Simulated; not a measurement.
# C2H5AlO at 6 levels of theory: results, times and hardware

C2H5AlO has 9 atoms, and is taken here as neutral and with spin multiplicity 1. A run at the CCSD(T)/def2-TZVPP level (205 basis functions) finished in 70 s, on 2 threads of an Arm Neoverse V1.

Neighbour distances include: C–O 1.35 Å, C–C 1.34 Å, Al–H 1.66 Å, O–H 0.96 Å. No bond of normal length joins C2H4O and AlH, which come within 2.56 Å. Single points, run with an electronic-structure code. Settings: def2-TZVPP (205 functions). Each run used 2 threads of an Arm Neoverse V1.

| Method | Energy (hartree) | Correlation energy (hartree) | HOMO–LUMO gap (eV) | Wall time | Notes |
| --- | --- | --- | --- | --- | --- |
| PBE-D4 | −396.54924 | – | – | 2.4 s |  |
| r²SCAN-D4 | −396.74730 | – | – | 4.7 s |  |
| B3LYP-D4 | −396.90639 | – | – | 2.8 s |  |
| PBE0-D4 | −396.57619 | – | 3.96 | 3.1 s |  |
| ωB97M-V | −396.78307 | – | – | 11 s |  |
| CCSD(T) | −396.12301 | −0.70733 | – | 70 s | 8 frozen orbitals |

With matching settings and hardware, r²SCAN-D4 took about 1.9 times as long as PBE-D4, ωB97M-V about 4.4 times and CCSD(T) about 29 times.

The CCSD(T) run was launched with `dft run in.yaml --threads 2 --pin off --events-out ev --progress --plain --max-ram 4352MiB`.

Each time is the wall time of a single run on a shared host, where other jobs can slow it. The program was a development build of December 2026, and later builds may differ in speed. Unless noted, its times include a search for a lower state from other starts. The results hold for the settings shown, and need not be converged.
